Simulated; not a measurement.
# C5H6: results and run times by method

C5H6 has 11 atoms, and is taken here as neutral and with spin multiplicity 1. A run at the CCSD(T)/def2-TZVPP level (239 basis functions) took 13 min, on 2 threads of an Arm Neoverse V1.

Neighbour distances: C–C 1.30 to 1.67 Å, C–H 1.09 to 1.10 Å. Single points, computed with an electronic-structure code. Hardware for each run: 2 threads of an Arm Neoverse V1.

| Method | Basis | Energy (hartree) | Correlation energy (hartree) | HOMO–LUMO gap (eV) | Dipole (D) | Wall time | Notes |
| --- | --- | --- | --- | --- | --- | --- | --- |
| BLYP-D4 | def2-TZVPP (239 functions) | −193.94533 | – | 3.15 | – | 3.5 s |  |
| revPBE-D4 | def2-TZVPP (239 functions) | −193.99919 | – | 3.21 | – | 3.4 s |  |
| B97M-V | def2-TZVPP (239 functions) | −194.03313 | – | 3.81 | – | 14 s |  |
| r²SCAN-D4 | def2-TZVPP (239 functions) | −193.90342 | – | 3.66 | 2.16 | 8.5 s | also forces |
| CAM-B3LYP-D4 | def2-TZVPP (239 functions) | −193.90330 | – | 7.67 | – | 5.5 s |  |
| HSE06-D4 | def2-TZVPP (239 functions) | −193.77402 | – | 4.52 | – | 4.8 s |  |
| PBE0-D4 | def2-TZVPP (239 functions) | −193.78599 | – | 5.30 | – | 4.4 s |  |
| B2PLYP | def2-TZVPP (239 functions) | −193.83694 | – | – | – | 9.5 s | 5 frozen orbitals |
| MP2 | def2-QZVPP (465 functions) | −193.57105 | −0.86990 | – | – | 43 s | 5 frozen orbitals |
| RPA@PBE | def2-TZVPP (239 functions) | −193.96914 | −1.32199 | – | – | 9.0 s | 5 frozen orbitals |
| CCSD(T) | def2-TZVPP (239 functions) | −193.57933 | −0.88686 | – | – | 13 min | 5 frozen orbitals |

On like hardware and at like settings, B2PLYP/def2-TZVPP took about 2.7 times as long as BLYP-D4/def2-TZVPP, RPA@PBE/def2-TZVPP about 2.6 times and CCSD(T)/def2-TZVPP about 220 times. No ratio to BLYP-D4/def2-TZVPP is drawn for r²SCAN-D4/def2-TZVPP or MP2/def2-QZVPP, since the runs differ in settings.

The CCSD(T)/def2-TZVPP run was launched with `dft run in.yaml --threads 2 --pin off --events-out ev --progress --plain --max-ram 4352MiB`.

Each time is the wall time of a single run on a host shared with other jobs, which makes it rough. The times of the program are those of a development build of December 2026. Unless noted, its times include a search for a lower state from other starts. Results belong to these settings; their convergence is not shown here.
